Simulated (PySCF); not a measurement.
# The cost of calculations on C6H11BSi

C6H11BSi (SMILES CB(C)C1=C[SiH2]C=C1) has 19 atoms, and is taken here as neutral and with spin multiplicity 1. An NMR calculation at the B3LYP/pcSseg-1 level (198 basis functions) needed 55 s in PySCF, on 1 thread of an Arm Neoverse N1.

Neighbour distances include: Si–C 1.87 to 1.88 Å, C–C 1.35 to 1.49 Å, B–C 1.57 Å, Si–H 1.50 Å. NMR calculations, run with PySCF 2.14.0 (with in-house routines). Settings: pcSseg-1 (198 functions); density fitting. Each one ran with 1 thread of an Arm Neoverse N1.

| Method | Mean C shielding (ppm) | Mean H shielding (ppm) | HOMO–LUMO gap (eV) | Wall time | Notes |
| --- | --- | --- | --- | --- | --- |
| B3LYP | 70.2 | 28.11 | 4.46 | 55 s |  |
| PBE0 | 75.1 | 27.83 | 4.90 | 55 s | continuum solvent, acetonitrile |

No cost ratio is given, since the runs differ in settings.

Times are wall-clock times, each measured once on a shared host, where other jobs can slow it. Results belong to these settings; their convergence is not shown here.
